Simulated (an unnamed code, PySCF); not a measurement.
# What r²SCAN and CCSD(T) cost for C6H7S

C6H7S (SMILES Cc1cc[s+]cc1) has 14 atoms, and is taken here with a charge of +1 and with spin multiplicity 1. A run at the CCSD(T)/def2-SVP level (137 basis functions) needed 18 s in the unnamed code, on 4 threads of an Arm Neoverse V1.

Neighbour distances: C–S 1.70 Å, C–C 1.39 to 1.49 Å, C–H 1.10 to 1.11 Å. Single points, run with the unnamed code. Each one ran with 4 threads of an Arm Neoverse V1.
- MP2 (def2-TZVPP, 326 functions; 11 frozen orbitals): 9.6 s; energy −629.78160 hartree, correlation energy −1.11860 hartree
- CCSD(T) (def2-SVP, 137 functions; 11 frozen orbitals): 18 s; energy −629.28006 hartree, correlation energy −1.01230 hartree

No ratio is drawn from the two times, since the runs differ in settings.

Another geometry was used too. Neighbour distances: C–S 1.70 Å, C–C 1.37 to 1.48 Å, C–H 1.08 to 1.09 Å. TDDFT calculation with polarisability, computed with PySCF 2.14.0 (with in-house routines). Settings: def2-SVPD (203 functions); density fitting; PBE0 (6 singlets and 2 triplets). Result: lowest singlet excitation 5.05 eV, HOMO–LUMO gap 5.68 eV.

Neighbour distances: C–S 1.70 Å, C–C 1.37 to 1.48 Å, C–H 1.08 to 1.09 Å. Single point, computed with the unnamed code. Settings: def2-SVP (137 functions); no search from other starts. r²SCAN-D4 took 1.8 s on 4 threads of an Arm Neoverse V1. Result: energy −630.31994 hartree.

The CCSD(T)/def2-SVP run was launched with `dft run input.yaml --threads 4 --pin off --max-ram 7830MiB --events-out events.jsonl --progress --plain --runs-dir runs`.

Times are wall-clock times, each measured once on a shared host, where other jobs can slow it. The unnamed code was a development build of December 2026, and later builds may differ in speed. Unless noted, its times include a search for a lower state from other starts. The results hold for the settings shown, and need not be converged.
